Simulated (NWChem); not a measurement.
What HF and B3LYP cost for C3H9NSi

C3H9NSi (SMILES C=C[SiH2]CN) has 14 atoms, and is taken here as neutral and with spin multiplicity 1. A run at the B3LYP/6-31G* level (97 basis functions) took 21 s in NWChem, on 1 thread of an AMD EPYC 9R45 (Zen 5). Every run below took under a minute.

Neighbour distances include: Si–C 1.86 to 1.89 Å, C–N 1.47 Å, C–C 1.33 Å, Si–H 1.49 Å. Single points with forces, computed with NWChem 7.3.0. Each run used 1 thread of an AMD EPYC 9R45 (Zen 5).

Method  Basis                  Energy (hartree)  HOMO–LUMO gap (eV)  Dipole (D)  Wall time  Notes
HF      3-21G (67 functions)   −459.69085        13.24               1.57        3.6 s
B3LYP   6-31G* (97 functions)  −463.94319        –                   1.14        21 s       Cartesian functions

No ratio is drawn from the two times, since the runs differ in settings.

The B3LYP/6-31G* run was launched with:
    nwchem struct.nw > struct.out

Each time is the wall time of a single run on a host shared with other jobs, which makes it rough. The results hold for the settings shown, and need not be converged.
